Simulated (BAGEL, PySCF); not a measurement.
# What HF and CISD cost for GeH3S

GeH3S (SMILES [S][GeH3]) has 5 atoms, and is taken here as neutral and with spin multiplicity 4, which need not be its ground state. A run at the CISD/cc-pVDZ level (60 basis functions) needed 6.6 s in PySCF, on 1 thread of an Intel Xeon 6975P-C (Granite Rapids). Every run below took under ten seconds.

Neighbour distances: Ge–S 2.21 Å, Ge–H 1.54 Å. Single point with forces, run with PySCF 2.14.0. Settings: cc-pVDZ (60 functions); unrestricted. CISD (14 frozen orbitals) took 6.6 s on 1 thread of an Intel Xeon 6975P-C (Granite Rapids). Result: energy −2474.64446 hartree, correlation energy −0.23714 hartree.

The geometry is the same as above. Single point, run with BAGEL 1.2.2. Settings: cc-pVTZ (119 functions); unrestricted; density fitting with qzvpp-jkfit. HF took 6.0 s on 1 thread of an Arm Neoverse V1. Result: energy −2474.49963 hartree, dipole 3.00 D.

The CISD/cc-pVDZ run was launched with `OMP_NUM_THREADS=1 python input.py`.

Each time is the wall time of a single run on a shared host, where other jobs can slow it. Results belong to these settings; their convergence is not shown here.
